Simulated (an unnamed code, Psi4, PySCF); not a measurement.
# Timings for CH7BO: CCSD(T) and more

CH7BO (SMILES [BH3-][OH+]C) has 10 atoms, and is taken here as neutral and with spin multiplicity 1. A run at the CCSD(T)/def2-TZVPP level (191 basis functions) needed 25 s in the unnamed code, on 4 threads of an Arm Neoverse V1.

Neighbour distances include: C–O 1.43 Å, B–O 1.64 Å, O–H 0.96 Å, C–H 1.09 Å. Single points, run with the unnamed code. Hardware for each run: 4 threads of an Arm Neoverse V1.

| Method | Basis | Energy (hartree) | Correlation energy (hartree) | HOMO–LUMO gap (eV) | Dipole (D) | Wall time | Notes |
| --- | --- | --- | --- | --- | --- | --- | --- |
| LDA | def2-TZVPP (191 functions) | −141.16170 | – | 5.49 | – | 0.65 s |  |
| revPBE-D4 | def2-TZVPP (191 functions) | −142.38153 | – | 5.69 | – | 0.95 s |  |
| B97M-V | def2-TZVPP (191 functions) | −142.39915 | – | 6.33 | – | 4.8 s |  |
| r²SCAN-D4 | def2-TZVPP (191 functions) | −142.32865 | – | 6.61 | 4.74 | 2.4 s | also forces |
| HSE06-D4 | def2-TZVPP (191 functions) | −142.23499 | – | 7.20 | – | 1.5 s |  |
| PBE0-D4 | def2-TZVPP (191 functions) | −142.24388 | – | 7.98 | – | 1.4 s |  |
| r²SCAN0-D4 | def2-TZVPP (191 functions) | −142.31506 | – | 8.62 | – | 2.2 s |  |
| PBE-QIDH | def2-TZVPP (191 functions) | −142.22393 | – | – | – | 2.2 s | 3 frozen orbitals |
| MP2 | def2-QZVPP (381 functions) | −142.11476 | −0.59722 | – | – | 9.5 s | 3 frozen orbitals |
| RPA@PBE | def2-TZVPP (191 functions) | −142.43237 | −0.95372 | – | – | 3.3 s | 3 frozen orbitals |
| CCSD(T) | def2-TZVPP (191 functions) | −142.12629 | −0.61593 | – | – | 25 s | 3 frozen orbitals |

With matching settings and hardware, PBE-QIDH/def2-TZVPP took about 0.46 times as long as B97M-V/def2-TZVPP, RPA@PBE/def2-TZVPP about 0.70 times and CCSD(T)/def2-TZVPP about 5.2 times. A ratio under one can come from fewer iterations or a quieter host. No ratio to B97M-V/def2-TZVPP is drawn for MP2/def2-QZVPP, since the runs differ in settings.

Neighbour distances include: C–O 1.43 Å, B–O 1.64 Å, O–H 0.96 Å, C–H 1.09 Å. Single points, computed with PySCF 2.14.0. Settings: def2-TZVPP (191 functions). Each run used 1 thread of an Arm Neoverse V1.

| Method | Energy (hartree) | Correlation energy (hartree) | HOMO–LUMO gap (eV) | Dipole (D) | Notes |
| --- | --- | --- | --- | --- | --- |
| PBE-D4 | −142.22412 | – | 5.64 | 4.69 |  |
| r²SCAN-D4 | −142.32865 | – | 6.61 | 4.74 |  |
| PBE0-D4 | −142.24388 | – | 7.98 | 4.73 |  |
| B2PLYP | −142.29331 | – | – | – | 3 frozen orbitals |
| MP2 | −142.06949 | −0.55913 | – | – | 3 frozen orbitals |

No ratio to PBE-D4 is drawn for the higher levels, since the runs differ in settings.

Neighbour distances include: C–O 1.43 Å, B–O 1.64 Å, O–H 0.96 Å, C–H 1.09 Å. Single points, computed with Psi4 1.11. Settings: density fitting. Each one ran with 2 threads of an Intel Xeon at 2.5 GHz (Skylake/Cascade Lake).

| Method | Basis | Energy (hartree) | Correlation energy (hartree) | HOMO–LUMO gap (eV) | Dipole (D) | Notes |
| --- | --- | --- | --- | --- | --- | --- |
| PBE-D4 | def2-TZVPP (191 functions) | −142.22422 | – | 5.64 | 4.68 |  |
| B3LYP-D4 | def2-TZVPP (191 functions) | −142.43733 | – | 7.44 | 4.73 |  |
| MP2 | def2-QZVPP (381 functions) | −142.11455 | −0.59704 | – | – | 3 frozen orbitals; density fitting for correlation |
| CCSD(T) | def2-TZVPP (191 functions) | −142.12668 | −0.61634 | – | – | 3 frozen orbitals; density fitting for correlation |

No ratio to PBE-D4/def2-TZVPP is drawn for B3LYP-D4/def2-TZVPP, MP2/def2-QZVPP or CCSD(T)/def2-TZVPP, since the runs differ in settings.

The CCSD(T)/def2-TZVPP (unnamed code) run was launched with `dft run in.yaml --threads 4 --pin off --events-out ev --progress --plain --max-ram 10444MiB`.

Times are wall-clock times, each measured once on a shared host, where other jobs can slow it. The unnamed code was a development build of December 2026, and later builds may differ in speed. Unless noted, its times include a search for a lower state from other starts. Results belong to these settings; their convergence is not shown here.
